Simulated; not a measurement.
# How long does HSE06 take for Li32OF32?

The system is a supercell of composition Li32OF32. A run at the HSE06 level (65 atoms, 1×1×1 shifted k mesh) needed 1.7 min, on 8 threads of an Intel Xeon Platinum 8259CL (Cascade Lake).

Starting cell: 65 atoms, edges of 8.015 Å, angles of 90°, 7.92 Å³ per atom. Relaxation of the atoms, run with an electronic-structure code. Further output: populations and fields on a grid. Settings: plane waves to 420 eV with PAW; a 1×1×1 shifted k mesh; no spin polarisation; symmetry off. PBEsol took 38 s on 8 threads of an Intel Xeon Platinum 8259CL (Cascade Lake). Result: gap 3.83 eV.

Cell: 65 atoms, edges of 8.015 Å, angles of 90°, 7.92 Å³ per atom. Its atoms' positions may differ from those above. Single point with forces, populations and analysis of states, run with an electronic-structure code. Settings: plane waves to 420 eV with PAW; a 1×1×1 shifted k mesh; no spin polarisation; symmetry off. HSE06 took 1.7 min on 8 threads of an Intel Xeon Platinum 8259CL (Cascade Lake). Result: gap 6.74 eV, largest force 0.957 eV/Å.

The forces show that the atoms are well away from equilibrium.

The HSE06 run was launched with `dft run in.yaml --threads 8 --pin off --max-ram 13300MiB --runs-dir r --events-out ev --progress --plain`.

Times are wall-clock times, each measured once on a host shared with other jobs, which makes it rough. The times of the program are those of a development build of December 2026. Gaps lie between the cell's highest filled and lowest empty level on the k mesh. The 1×1×1 mesh is coarse, and a denser one would cost more. Results belong to these settings; their convergence is not shown here.
